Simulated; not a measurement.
# How long does r²SCAN take for CH5NaOSi2?

CH5NaOSi2 has 10 atoms, and is taken here as neutral and with spin multiplicity 1. A run at the r²SCAN-D4/def2-SVP level (104 basis functions) finished in 2.1 s, on 2 threads of an Arm Neoverse V2. Every run below took under ten seconds.

Neighbour distances include: Na–Si 2.81 to 3.18 Å, Si–O 1.52 Å, Si–C 1.85 to 1.96 Å, Na–O 2.21 Å. Single points, run with an electronic-structure code. Each one ran with 2 threads of an Arm Neoverse V2.

| Method | Basis | Energy (hartree) | Wall time | Notes |
| --- | --- | --- | --- | --- |
| r²SCAN-D4 | def2-SVP (104 functions) | −857.16869 | 2.1 s | no search from other starts |
| HF | STO-3G (42 functions) | −845.16527 | 0.16 s |  |

No cost ratio is given, since the runs differ in settings.

The r²SCAN-D4/def2-SVP run was launched with `dft run input.yaml --threads 2 --pin off --max-ram 4350MiB --events-out events.jsonl --progress --plain --runs-dir runs`.

Times are wall-clock times, each measured once on a shared host, where other jobs can slow it. The program was a development build of December 2026, and later builds may differ in speed. Unless noted, its times include a search for a lower state from other starts. Results belong to these settings; their convergence is not shown here.
